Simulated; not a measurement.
# The cost of calculations on CdSi63C63

The system is a supercell of composition CdSi63C63 with a charge of +1 per cell. A run at the HSE06 level (127 atoms, 1×1×1 shifted k mesh) needed 72 s, on one NVIDIA H100 GPU and 4 threads of an AMD EPYC 7R13 (Zen 3), building on an earlier run. Every run below took under five minutes.

Cell: 127 atoms, edges of 12.388 Å, angles of 60°, 10.58 Å³ per atom. Single points with forces, computed with an electronic-structure code. Settings: spin-polarised; total moment held. Each one ran with one NVIDIA H100 GPU and 4 threads of an AMD EPYC 7R13 (Zen 3).

| Method | Basis | k mesh | Gap (eV) | Largest force (eV/Å) | Net moment (μB) | Wall time | Notes |
| --- | --- | --- | --- | --- | --- | --- | --- |
| PBE | PAW (an earlier set), 420 eV | 2×2×2 shifted | none | 0.317 | 1.00 | 37 s | started from an earlier run; also populations, field gradients and analysis of states |
| r²SCAN | PAW (an earlier set), 500 eV | 2×2×2 shifted | 0.11 | 0.266 | 1.00 | 17 s |  |
| HSE06 | PAW (an earlier set), 420 eV | 1×1×1 shifted | – | 0.320 | – | 72 s | started from an earlier run; also populations, field gradients and analysis of states |

No ratio to PBE is drawn for r²SCAN or HSE06, since the runs differ in settings. At one k point in this cell, the results of HSE06 may be off.

Each time is the wall time of a single run on a shared host, where other jobs can slow it. Other jobs may have used the GPU too. The times of the program are those of a development build of December 2026. With spin, its times can include a search for a lower state. Gaps lie between the cell's highest filled and lowest empty level on the k mesh. Results belong to these settings; their convergence is not shown here.
